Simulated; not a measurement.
# The cost of calculations on GeSiHBr

GeSiHBr has 4 atoms, and is taken here as neutral and with spin multiplicity 1. A run at the CCSD(T)/def2-TZVPP level (152 basis functions) took 79 s, on 1 thread of an Arm Neoverse V1. Every run below took under five minutes.

Neighbour distances: Ge–Br 2.60 Å, Si–Br 2.53 Å, Ge–Si 2.38 Å, Si–H 1.67 Å. Single points, computed with an electronic-structure code. Each run used 1 thread of an Arm Neoverse V1.

| Method | Basis | Energy (hartree) | Correlation energy (hartree) | HOMO–LUMO gap (eV) | Dipole (D) | Wall time | Notes |
| --- | --- | --- | --- | --- | --- | --- | --- |
| PBE0 | def2-TZVPD (163 functions) | −4940.57110 | – | 3.68 | 1.57 | 11 s | also forces |
| CCSD(T) | def2-TZVPP (152 functions) | −4937.94663 | −0.66392 | – | – | 79 s | 23 frozen orbitals |

No ratio is drawn from the two times, since the runs differ in settings.

The CCSD(T)/def2-TZVPP run was launched with `dft run input.yaml --threads 1 --pin off --max-ram 2610MiB --events-out events.jsonl --progress --plain --runs-dir runs`.

Times are wall-clock times, each measured once on a host shared with other jobs, which makes it rough. The program was a development build of December 2026, and later builds may differ in speed. Unless noted, its times include a search for a lower state from other starts. The results hold for the settings shown, and need not be converged.
